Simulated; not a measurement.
# Timings for SiO2: PBE and r²SCAN

The system is a periodic cell of composition SiO2. A run at the r²SCAN level (72 atoms, 1×1×1 k mesh) took 4.1 s, on one NVIDIA GB300 GPU and 8 threads of an Arm Neoverse V2. Every run below took under ten seconds.

Cell: 72 atoms, space group P1, edges of 8.095, 8.095 and 7.754 Å, angles of 90°, 7.06 Å³ per atom. Single points with forces, populations and analysis of states, run with an electronic-structure code. Settings: a 1×1×1 k mesh; no spin polarisation. Each one ran with one NVIDIA GB300 GPU and 8 threads of an Arm Neoverse V2.

| Method | Basis | Gap (eV) | Largest force (eV/Å) | Wall time |
| --- | --- | --- | --- | --- |
| PBE | PAW, 420 eV | 3.41 | 47.779 | 2.9 s |
| r²SCAN | PAW, 500 eV | 4.13 | 48.245 | 4.1 s |

No cost ratio is given, since the runs differ in settings. The forces show that the atoms are well away from equilibrium.

The r²SCAN run was launched with `dft run in.yaml --threads 8 --pin off --max-ram 76000MiB --runs-dir r --events-out ev --progress --plain --backend cuda --devices 0,`.

Each time is the wall time of a single run on a host shared with other jobs, which makes it rough. Other jobs may have used the GPU too. The times of the program are those of a development build of December 2026. Gaps are read on the k mesh, which can miss the band edges. The 1×1×1 mesh is coarse, and a denser one would cost more. Results belong to these settings; their convergence is not shown here.
